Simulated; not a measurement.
# How long does CCSD(T) take for C4H5BSSe?

C4H5BSSe (SMILES Bc1cc[se]c1S) has 12 atoms, and is taken here as neutral and with spin multiplicity 1. A run at the CCSD(T)/def2-SVP level (145 basis functions) finished in 1.8 min, on 2 threads of an Intel Xeon at 2.5 GHz (Skylake/Cascade Lake). Every run below took under five minutes.

Neighbour distances include: C–Se 1.88 Å, C–S 1.75 Å, C–C 1.36 to 1.45 Å, B–C 1.52 Å. Single points, computed with an electronic-structure code. Each one ran with 2 threads of an Intel Xeon at 2.5 GHz (Skylake/Cascade Lake).
- MP2 (def2-TZVPP, 315 functions; 19 frozen orbitals): 50 s; energy −2977.65608 hartree, correlation energy −1.18608 hartree
- CCSD(T) (def2-SVP, 145 functions; 19 frozen orbitals): 1.8 min; energy −2976.89650 hartree, correlation energy −1.06068 hartree

No cost ratio is given, since the runs differ in settings.

Another geometry was used too. Neighbour distances include: C–Se 1.87 Å, C–S 1.75 Å, C–C 1.35 to 1.44 Å, B–C 1.52 Å. Single point, run with an electronic-structure code. Settings: def2-SVP (145 functions); no search from other starts. r²SCAN-D4 took 5.7 s on 2 threads of an Intel Xeon at 2.5 GHz (Skylake/Cascade Lake). Result: energy −2979.30473 hartree, HOMO–LUMO gap 2.89 eV.

The CCSD(T)/def2-SVP run was launched with `dft run input.yaml --threads 2 --pin off --max-ram 5220MiB --events-out events.jsonl --progress --plain --runs-dir runs`.

Each time is the wall time of a single run on a shared host, where other jobs can slow it. The times of the program are those of a development build of December 2026. Unless noted, its times include a search for a lower state from other starts. The results hold for the settings shown, and need not be converged.
